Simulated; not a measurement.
The cost of calculations on CuH6O3Br

CuH6O3Br has 11 atoms, and is taken here as neutral and with spin multiplicity 3, which need not be its ground state. A run at the PBE0-D4/def2-TZVP level (222 basis functions) took 9.0 s, on 4 threads of an Intel Xeon at 2.6 GHz. Every run below took under a minute.

Neighbour distances: Cu–Br 2.31 Å, Cu–O 2.00 to 2.02 Å, O–H 0.97 Å. Single points, computed with an electronic-structure code. Settings: def2-TZVP (222 functions); unrestricted; no search from other starts. Each one ran with 4 threads of an Intel Xeon at 2.6 GHz.

Method    Energy (hartree)  Wall time  Notes
PBE-D4    −4443.17980       3.4 s      started from an earlier run
BHLYP-D4  −4443.86967       18 s       started from an earlier run
PBE0-D4   −4443.26168       9.0 s

No ratio to PBE-D4 is drawn for BHLYP-D4 or PBE0-D4, because of different settings or a start from an earlier run.

The PBE0-D4 run was launched with:
    dft run in.yaml --threads 4 --pin off --events-out ev --progress --plain --max-ram 4787MiB

Each time is the wall time of a single run on a shared host, where other jobs can slow it. The program was a development build of December 2026, and later builds may differ in speed. Results belong to these settings; their convergence is not shown here.
